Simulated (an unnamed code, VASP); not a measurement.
# How long does HSE06 take for HfNCl?

The system is a crystal of composition HfNCl. A run at the HSE06 level (6 atoms, 3×3×1 k mesh) took 3.2 min in VASP, with 1 MPI rank on an Intel Xeon Platinum 8488C (Sapphire Rapids).

Starting cell: 6 atoms, space group Pmmn, edges of 4.038, 3.493 and 8.480 Å, angles of 90°, 19.94 Å³ per atom. Relaxation of cell and atoms, computed with the unnamed code. Settings: plane waves to 420 eV with PAW; a 5×5×2 k mesh; no spin polarisation; PBE. Result: relaxed volume 22.14 Å³/atom, gap 2.14 eV.

The cell is the same as at the start above. Single point with forces and stress, computed with VASP 6.6.1. Settings: plane waves to 520 eV with PAW (Cl, Hf_pv, N); a 3×3×1 k mesh; no spin polarisation. HSE06 took 3.2 min with 1 MPI rank on an Intel Xeon Platinum 8488C (Sapphire Rapids). Result: gap 3.24 eV, pressure −0.2 GPa, largest force 1.561 eV/Å.

The forces show that the atoms are well away from equilibrium. The time of HSE06 includes a first step with PBE, which took 14 s. A busy host probably lengthened the run of HSE06.

Each step of the HSE06 run was launched with `mpirun -np 1 vasp_std > vasp.out`.

Each time is the wall time of a single run on a shared host, where other jobs can slow it. Gaps are read on the k mesh, which can miss the band edges. The 3×3×1 mesh is coarse, and a denser one would cost more. The results hold for the settings shown, and need not be converged.
